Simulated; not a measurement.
# How long does CCSD(T) take for C2H5Si?

C2H5Si has 8 atoms, and is taken here with a charge of −1 and with spin multiplicity 1. A run at the CCSD(T)/def2-TZVPPD level (207 basis functions) finished in 51 s, on 2 threads of an Arm Neoverse V2. Every run below took under a minute.

Neighbour distances: Si–C 1.76 to 1.96 Å, C–H 1.09 to 1.10 Å. Single points, run with an electronic-structure code. Settings: def2-TZVPPD (207 functions). Each one ran with 2 threads of an Arm Neoverse V2.
- PBE-D4: 2.3 s; energy −368.46655 hartree
- r²SCAN-D4: 4.6 s; energy −368.64288 hartree
- B3LYP-D4: 3.2 s; energy −368.76130 hartree
- PBE0-D4: 3.0 s; energy −368.50152 hartree, HOMO–LUMO gap 4.50 eV
- ωB97M-V: 10 s; energy −368.65223 hartree
- CCSD(T) (7 frozen orbitals): 51 s; energy −368.09835 hartree, correlation energy −0.54344 hartree

On like hardware and at like settings, r²SCAN-D4 took about 2.0 times as long as PBE-D4, ωB97M-V about 4.3 times and CCSD(T) about 22 times.

The CCSD(T) run was launched with `dft run in.yaml --threads 2 --pin off --events-out ev --progress --plain --max-ram 4352MiB`.

Times are wall-clock times, each measured once on a host shared with other jobs, which makes it rough. The times of the program are those of a development build of December 2026. Unless noted, its times include a search for a lower state from other starts. Results belong to these settings; their convergence is not shown here.
